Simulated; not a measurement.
# ScAl35N36 at 3 levels of theory: results, times and hardware

The system is a supercell of composition ScAl35N36. A run at the HSE06 level (72 atoms, 1×1×1 shifted k mesh) needed 60 s, on 8 threads of an Intel Xeon Platinum 8488C (Sapphire Rapids), building on an earlier run. Every run below took under five minutes.

Cell: 72 atoms, edges of 9.389, 9.389 and 10.035 Å, angles of 90°, 90° and 120°, 10.64 Å³ per atom. Single points with forces, computed with an electronic-structure code. Settings: no spin polarisation. Each one ran with 8 threads of an Intel Xeon Platinum 8488C (Sapphire Rapids).
- PBE (plane waves to 420 eV with PAW (an earlier set); 2×2×2 shifted mesh; started from an earlier run; also populations and analysis of states): 17 s; gap 4.89 eV, largest force 0.120 eV/Å
- r²SCAN (plane waves to 500 eV with PAW (an earlier set); 1×1×1 shifted mesh): 14 s; gap 5.46 eV, largest force 0.112 eV/Å
- HSE06 (plane waves to 420 eV with PAW (an earlier set); 1×1×1 shifted mesh; started from an earlier run; also populations and analysis of states): 60 s; gap 6.30 eV, largest force 0.064 eV/Å

No ratio to PBE is drawn for r²SCAN or HSE06, since the runs differ in settings.

The HSE06 run was launched with `dft run input.yaml --threads 8 --pin off --max-ram 19783MiB --backend cpu --events-out ev --progress --plain --runs-dir out`.

Each time is the wall time of a single run on a host shared with other jobs, which makes it rough. The program was a development build of December 2026, and later builds may differ in speed. Gaps lie between the cell's highest filled and lowest empty level on the k mesh. The 1×1×1 mesh is coarse, and a denser one would cost more. The results hold for the settings shown, and need not be converged.
